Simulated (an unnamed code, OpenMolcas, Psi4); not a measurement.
AlF2 at 19 levels of theory: results, times and hardware

AlF2 has 3 atoms, and is taken here with a charge of +1 and with spin multiplicity 1. A run at the MP3/def2-TZVPP level (104 basis functions) finished in Psi4, on 1 thread of an Intel Xeon Platinum 8488C (Sapphire Rapids).

Neighbour distances: Al–F 1.65 Å. Single points, computed with the unnamed code. Settings: STO-3G (19 functions). Each run used 1 thread of an Arm Neoverse V1.

Method    Energy (hartree)  Correlation energy (hartree)  Wall time  Notes
PBE       −435.79028        –                             0.89 s
revPBE    −436.01863        –                             0.89 s
r²SCAN    −436.04762        –                             2.2 s
HF        −434.92863        –                             0.10 s
B3LYP     −436.10519        –                             0.93 s
HSE06     −435.83362        –                             1.1 s
ωB97M-V   −436.15698        –                             15 s
B2PLYP    −435.78765        –                             1.2 s      7 frozen orbitals
MP2       −435.01082        −0.08219                      0.12 s     7 frozen orbitals
RPA@PBE   −435.09547        −0.21884                      1.4 s      7 frozen orbitals
CCSD(T)   −435.03903        −0.11041                      0.20 s     7 frozen orbitals
CCSDT     −435.04041        −0.11178                      0.42 s     7 frozen orbitals
CCSDT(Q)  −435.04202        −0.11339                      0.64 s     7 frozen orbitals
CCSDTQ    −435.04102        −0.11239                      11 s       7 frozen orbitals
full CI   −435.04082        –                             0.82 s     7 frozen orbitals

On like hardware and at like settings, ωB97M-V took about 6.9 times as long as r²SCAN, B2PLYP about 0.55 times and RPA@PBE about 0.63 times. A ratio under one can come from fewer iterations or a quieter host. No ratio to r²SCAN is drawn for the other higher levels, because of different settings, a very short run or possibly different loads on the hosts. CCSDTQ lies 1.99 millihartree below CCSD(T).

The geometry is the same as above. Single points, computed with Psi4 1.11. Settings: def2-TZVPP (104 functions). Each run used 1 thread of an Intel Xeon Platinum 8488C (Sapphire Rapids).

Method      Energy (hartree)  Correlation energy (hartree)  HOMO–LUMO gap (eV)  Notes
ωB97X-V     −441.86174        –                             11.21
DSD-PBEP86  −441.45638        –                             –                   7 frozen orbitals
MP3         −441.22177        −0.54862                      –                   7 frozen orbitals

The geometry is the same as above. Single points, computed with OpenMolcas 26.06. Settings: STO-3G (19 functions). Each one ran with 1 thread of an Intel Xeon Platinum 8488C (Sapphire Rapids).

Method  Energy (hartree)  Correlation energy (hartree)  HOMO–LUMO gap (eV)  Notes
PBE     −435.79028        –                             2.69
r²SCAN  −436.04759        –                             3.18
HF      −434.92863        –                             14.69
B3LYP   −436.10519        –                             4.96
B2PLYP  −435.78764        –                             –                   7 frozen orbitals
MP2     −435.01082        −0.08219                      –                   7 frozen orbitals
CISD    −435.02623        −0.09760                      –                   7 frozen orbitals

The MP3/def2-TZVPP run was launched with:
    python calc.py

Each time is the wall time of a single run on a host shared with other jobs, which makes it rough. The unnamed code was a development build of December 2026, and later builds may differ in speed. Unless noted, its times include a search for a lower state from other starts. Results belong to these settings; their convergence is not shown here.
